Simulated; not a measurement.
Ga64HO96 at 3 levels of theory: results, times and hardware

The system is a supercell of composition Ga64HO96 with a charge of −1 per cell. A run at the HSE06 level (161 atoms, 1×1×1 k mesh) needed 38 s, on one NVIDIA H100 GPU and 4 threads of an AMD EPYC 7R13 (Zen 3), building on an earlier run. Every run below took under a minute.

Cell: 161 atoms, edges of 12.456, 12.333 and 11.754 Å, angles of 90°, 103.7° and 90°, 10.90 Å³ per atom. Single points with forces, run with an electronic-structure code. Settings: no spin polarisation. Each one ran with one NVIDIA H100 GPU and 4 threads of an AMD EPYC 7R13 (Zen 3).

Method  Basis                         k mesh         Gap (eV)  Largest force (eV/Å)  Wall time  Notes
PBE     PAW (an earlier set), 420 eV  2×2×2 shifted  0.84      0.031                 30 s       started from an earlier run; also populations and analysis of states
r²SCAN  PAW (an earlier set), 500 eV  1×1×1          2.16      0.232                 4.4 s
HSE06   PAW (an earlier set), 420 eV  1×1×1          2.30      0.447                 38 s       started from an earlier run; also populations and analysis of states

No ratio to PBE is drawn for r²SCAN or HSE06, since the runs differ in settings. At one k point in this cell, the results of HSE06 may be off.

Each time is the wall time of a single run on a host shared with other jobs, which makes it rough. Other jobs may have used the GPU too. The times of the program are those of a development build of December 2026. Gaps lie between the cell's highest filled and lowest empty level on the k mesh. Results belong to these settings; their convergence is not shown here.
